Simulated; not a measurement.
# CH3AlFLi: results and run times by method

CH3AlFLi has 7 atoms, and is taken here as neutral and with spin multiplicity 1. A run at the CCSD(T)/def2-TZVPP level (165 basis functions) needed 22 s, on 2 threads of an Arm Neoverse V2. Every run below took under a minute.

Neighbour distances include: Al–F 1.83 Å, Al–C 2.20 Å, Li–Al 2.58 Å, Li–F 1.70 Å. Single points, computed with an electronic-structure code. Settings: def2-TZVPP (165 functions). Each run used 2 threads of an Arm Neoverse V2.
- PBE-D4: 1.6 s; energy −389.54257 hartree
- r²SCAN-D4: 2.9 s; energy −389.75028 hartree
- B3LYP-D4: 2.0 s; energy −389.89512 hartree
- PBE0-D4: 1.9 s; energy −389.57323 hartree, HOMO–LUMO gap 3.66 eV
- ωB97M-V: 7.0 s; energy −389.78120 hartree
- CCSD(T) (7 frozen orbitals): 22 s; energy −389.16168 hartree, correlation energy −0.60129 hartree

At the same numerical settings on the same kind of machine, r²SCAN-D4 took about 1.9 times as long as PBE-D4, ωB97M-V about 4.5 times and CCSD(T) about 14 times.

The CCSD(T) run was launched with `dft run in.yaml --threads 2 --pin off --events-out ev --progress --plain --max-ram 4352MiB`.

Each time is the wall time of a single run on a shared host, where other jobs can slow it. The program was a development build of December 2026, and later builds may differ in speed. Unless noted, its times include a search for a lower state from other starts. Results belong to these settings; their convergence is not shown here.
